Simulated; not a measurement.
# Timings for AlSiNHF: r²SCAN, CCSD(T) and more

AlSiNHF (SMILES [F][AlH][N]=[Si]) has 5 atoms, and is taken here as neutral and with spin multiplicity 1. A run at the CCSD(T)/def2-TZVPP level (160 basis functions) needed 35 s, on 1 thread of an Intel Xeon Platinum 8175M (Skylake). Every run below took under a minute.

Neighbour distances: Al–F 1.66 Å, Si–N 1.58 Å, Al–N 1.78 Å, Al–H 1.57 Å. Single points, computed with an electronic-structure code. Each one ran with 1 thread of an Intel Xeon Platinum 8175M (Skylake).

| Method | Basis | Energy (hartree) | Correlation energy (hartree) | HOMO–LUMO gap (eV) | Dipole (D) | Wall time | Notes |
| --- | --- | --- | --- | --- | --- | --- | --- |
| PBE0 | def2-TZVPD (172 functions) | −686.90194 | – | 6.28 | 2.69 | 6.9 s | also forces |
| CCSD(T) | def2-TZVPP (160 functions) | −686.17192 | −0.65984 | – | – | 35 s | 12 frozen orbitals |

No ratio is drawn from the two times, since the runs differ in settings.

Another geometry was used too. Neighbour distances: Al–F 1.66 Å, Si–N 1.61 Å, Al–N 1.76 Å, Al–H 1.52 Å. Single point, computed with an electronic-structure code. Settings: def2-SVP (69 functions); no search from other starts. r²SCAN-D4 took 2.0 s on 1 thread of an Intel Xeon Platinum 8175M (Skylake). Result: energy −686.79237 hartree, HOMO–LUMO gap 4.64 eV.

The CCSD(T)/def2-TZVPP run was launched with `dft run input.yaml --threads 1 --pin off --max-ram 2610MiB --events-out events.jsonl --progress --plain --runs-dir runs`.

Each time is the wall time of a single run on a shared host, where other jobs can slow it. The program was a development build of December 2026, and later builds may differ in speed. Unless noted, its times include a search for a lower state from other starts. Results belong to these settings; their convergence is not shown here.
